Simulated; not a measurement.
# The cost of calculations on CH7F2NSi2

CH7F2NSi2 (SMILES C[SiH](F)N[SiH2]F) has 13 atoms, and is taken here as neutral and with spin multiplicity 1. A run at the CCSD(T)/def2-TZVPP level (306 basis functions) finished in 12 s, on one NVIDIA H100 GPU and 2 threads of an AMD EPYC 7R13 (Zen 3). Every run below took under a minute.

Neighbour distances include: Si–F 1.60 Å, Si–N 1.71 to 1.72 Å, Si–C 1.85 Å, Si–H 1.48 Å. Single points, run with an electronic-structure code. Each one ran with one NVIDIA H100 GPU and 2 threads of an AMD EPYC 7R13 (Zen 3).

| Method | Basis | Energy (hartree) | Correlation energy (hartree) | HOMO–LUMO gap (eV) | Dipole (D) | Wall time | Notes |
| --- | --- | --- | --- | --- | --- | --- | --- |
| LDA | def2-TZVPP (306 functions) | −871.66296 | – | 6.72 | – | 7.5 s |  |
| BLYP-D4 | def2-TZVPP (306 functions) | −876.05677 | – | 6.68 | – | 6.0 s |  |
| B97M-V | def2-TZVPP (306 functions) | −875.87854 | – | 7.35 | – | 8.0 s |  |
| r²SCAN-D4 | def2-TZVPP (306 functions) | −875.91956 | – | 7.56 | 1.71 | 7.0 s | also forces |
| CAM-B3LYP-D4 | def2-TZVPP (306 functions) | −876.04225 | – | 11.31 | – | 3.8 s |  |
| HSE06-D4 | def2-TZVPP (306 functions) | −875.53394 | – | 8.24 | – | 4.0 s |  |
| PBE0-D4 | def2-TZVPP (306 functions) | −875.56131 | – | 9.02 | – | 7.5 s |  |
| PBE-QIDH | def2-TZVPP (306 functions) | −875.35689 | – | – | – | 5.5 s | 14 frozen orbitals |
| MP2 | def2-QZVPP (578 functions) | −874.77184 | −1.22167 | – | – | 7.5 s | 14 frozen orbitals |
| RPA@PBE | def2-TZVPP (306 functions) | −875.25742 | −1.81932 | – | – | 6.0 s | 14 frozen orbitals |
| CCSD(T) | def2-TZVPP (306 functions) | −874.72582 | −1.20915 | – | – | 12 s | 14 frozen orbitals |

No ratio to LDA/def2-TZVPP is drawn for the higher levels, because of different settings or a GPU on a shared host.

The CCSD(T)/def2-TZVPP run was launched with `dft run in.yaml --threads 2 --pin off --events-out ev --progress --plain --max-ram 32768MiB --backend cuda --devices 0, --max-vram 18GiB`.

Times are wall-clock times, each measured once on a host shared with other jobs, which makes it rough. Other jobs may have used the GPU too. The program was a development build of December 2026, and later builds may differ in speed. Unless noted, its times include a search for a lower state from other starts. The results hold for the settings shown, and need not be converged.
